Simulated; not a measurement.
# CH5ISn2 at 2 levels of theory: results, times and hardware

CH5ISn2 has 9 atoms, and is taken here as neutral and with spin multiplicity 1. A run at the r²SCAN-D4/def2-SVP level (117 basis functions) finished in 3.3 s, on 2 threads of an Arm Neoverse V1. Every run below took under ten seconds.

Neighbour distances: Sn–I 2.83 to 2.91 Å, Sn–C 2.24 Å, Sn–H 1.82 Å, C–H 1.09 Å. No bond of normal length joins CH4ISn2 and H, which come within 2.15 Å. Single points, computed with an electronic-structure code. Each run used 2 threads of an Arm Neoverse V1.

| Method | Basis | Energy (hartree) | Wall time | Notes |
| --- | --- | --- | --- | --- |
| r²SCAN-D4 | def2-SVP (117 functions) | −767.66677 | 3.3 s | no search from other starts; core potential |
| HF | STO-3G (91 functions) | −18817.59902 | 2.4 s |  |

No ratio is drawn from the two times, since the runs differ in settings.

The r²SCAN-D4/def2-SVP run was launched with `dft run input.yaml --threads 2 --pin off --max-ram 4350MiB --events-out events.jsonl --progress --plain --runs-dir runs`.

Each time is the wall time of a single run on a shared host, where other jobs can slow it. The times of the program are those of a development build of December 2026. Unless noted, its times include a search for a lower state from other starts. The results hold for the settings shown, and need not be converged.
